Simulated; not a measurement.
# The cost of calculations on CH3AlNSi

CH3AlNSi has 7 atoms, and is taken here with a charge of −1 and with spin multiplicity 1. A run at the CCSD(T)/def2-TZVPPD level (221 basis functions) took 68 s, on 2 threads of an AMD EPYC 7R43 (Zen 3). Every run below took under five minutes.

Neighbour distances include: Si–N 1.84 Å, Al–C 2.08 Å, C–N 1.16 Å, Si–H 1.53 Å. Single points, computed with an electronic-structure code. Settings: def2-TZVPPD (221 functions). Each one ran with 2 threads of an AMD EPYC 7R43 (Zen 3).
- PBE-D4: 3.2 s; energy −626.23323 hartree
- r²SCAN-D4: 5.5 s; energy −626.51493 hartree
- B3LYP-D4: 4.3 s; energy −626.68916 hartree
- PBE0-D4: 3.9 s; energy −626.27738 hartree, HOMO–LUMO gap 3.08 eV
- ωB97M-V: 12 s; energy −626.55531 hartree
- CCSD(T) (12 frozen orbitals): 68 s; energy −625.55309 hartree, correlation energy −0.60999 hartree

At the same numerical settings on the same kind of machine, r²SCAN-D4 took about 1.7 times as long as PBE-D4, ωB97M-V about 3.8 times and CCSD(T) about 22 times.

The CCSD(T) run was launched with `dft run in.yaml --threads 2 --pin off --events-out ev --progress --plain --max-ram 4352MiB`.

Times are wall-clock times, each measured once on a host shared with other jobs, which makes it rough. The times of the program are those of a development build of December 2026. Unless noted, its times include a search for a lower state from other starts. The results hold for the settings shown, and need not be converged.
